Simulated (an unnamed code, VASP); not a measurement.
# The cost of calculations on Si48C2H20

The system is a slab of composition Si48C2H20. A run at the HSE06-D3(BJ) level (70 atoms, 1×1×1 k mesh) needed 5.5 s in the unnamed code, on one NVIDIA H100 GPU and 4 threads of an AMD EPYC 7R13 (Zen 3).

Cell: 70 atoms, edges of 10.862, 10.862 and 23.428 Å, angles of 90°. Single points, computed with the unnamed code. Settings: a 1×1×1 k mesh; no spin polarisation. Each run used one NVIDIA H100 GPU and 4 threads of an AMD EPYC 7R13 (Zen 3).

| Method | Basis | Gap (eV) | Largest force (eV/Å) | Wall time | Notes |
| --- | --- | --- | --- | --- | --- |
| PBE | PAW, 420 eV | 0.55 | 0.367 | 1.7 s | also forces |
| PBEsol | PAW, 420 eV | 0.51 | 0.338 | 1.9 s | also forces |
| r²SCAN | PAW, 500 eV | 0.68 | 0.481 | 3.6 s | also forces |
| HSE06-D3(BJ) | PAW, 420 eV | 1.04 | – | 5.5 s |  |

No ratio to PBE is drawn for r²SCAN or HSE06-D3(BJ), since the runs differ in settings. The gap is 0.49 eV wider with HSE06-D3(BJ) than with PBE.

The cell is the same as above. Single points with forces and stress, computed with VASP 6.6.1. Settings: a 1×1×1 k mesh; no spin polarisation.

| Method | Basis | Gap (eV) | Largest force (eV/Å) | Hardware | Notes |
| --- | --- | --- | --- | --- | --- |
| PBE | PAW (C, H, Si), 520 eV | – | 0.371 | 1 MPI rank, Intel Xeon Platinum 8259CL (Cascade Lake) |  |
| r²SCAN | PAW (C, H, Si), 580 eV | 0.68 | 0.501 | 1 MPI rank, Intel Xeon | also fields on a grid |
| HSE06-D3(BJ) | PAW (C, H, Si), 520 eV | 1.05 | 0.531 | 1 × NVIDIA H100 + 4 MPI ranks, AMD EPYC 7R13 (Zen 3) | PRECFOCK = Fast |

Each step of the HSE06-D3(BJ) (VASP) run was launched with `mpirun -np 4 vasp_gam > vasp.out`.

Each time is the wall time of a single run on a host shared with other jobs, which makes it rough. Other jobs may have used the GPU too. The unnamed code was a development build of December 2026, and later builds may differ in speed. Gaps lie between the cell's highest filled and lowest empty level on the k mesh. The results hold for the settings shown, and need not be converged.
